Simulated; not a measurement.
# Timings for C6H4N2O2: r²SCAN, CCSD(T) and more

C6H4N2O2 (SMILES O=Cc1cncc(C=O)n1) has 14 atoms, and is taken here as neutral and with spin multiplicity 1. A run at the CCSD(T)/def2-SVP level (160 basis functions) needed 3.2 min, on 2 threads of an Intel Xeon at 2.5 GHz (Skylake/Cascade Lake). Every run below took under five minutes.

Neighbour distances: C–O 1.21 Å, C–N 1.33 to 1.34 Å, C–C 1.41 to 1.50 Å, C–H 1.09 to 1.12 Å. Single points, run with an electronic-structure code. Each run used 2 threads of an Intel Xeon at 2.5 GHz (Skylake/Cascade Lake).
- MP2 (def2-TZVPP, 366 functions; 10 frozen orbitals): 56 s; energy −490.07936 hartree, correlation energy −1.76133 hartree
- CCSD(T) (def2-SVP, 160 functions; 10 frozen orbitals): 3.2 min; energy −489.28578 hartree, correlation energy −1.52846 hartree

No cost ratio is given, since the runs differ in settings.

Another geometry was used too. Neighbour distances: C–O 1.20 Å, C–N 1.32 to 1.33 Å, C–C 1.40 to 1.49 Å, C–H 1.08 to 1.11 Å. Single point, run with an electronic-structure code. Settings: def2-SVP (160 functions); no search from other starts. r²SCAN-D4 took 6.3 s on 2 threads of an Intel Xeon at 2.5 GHz (Skylake/Cascade Lake). Result: energy −490.32752 hartree, HOMO–LUMO gap 2.66 eV.

The CCSD(T)/def2-SVP run was launched with `dft run input.yaml --threads 2 --pin off --max-ram 5220MiB --events-out events.jsonl --progress --plain --runs-dir runs`.

Each time is the wall time of a single run on a shared host, where other jobs can slow it. The times of the program are those of a development build of December 2026. Unless noted, its times include a search for a lower state from other starts. Results belong to these settings; their convergence is not shown here.
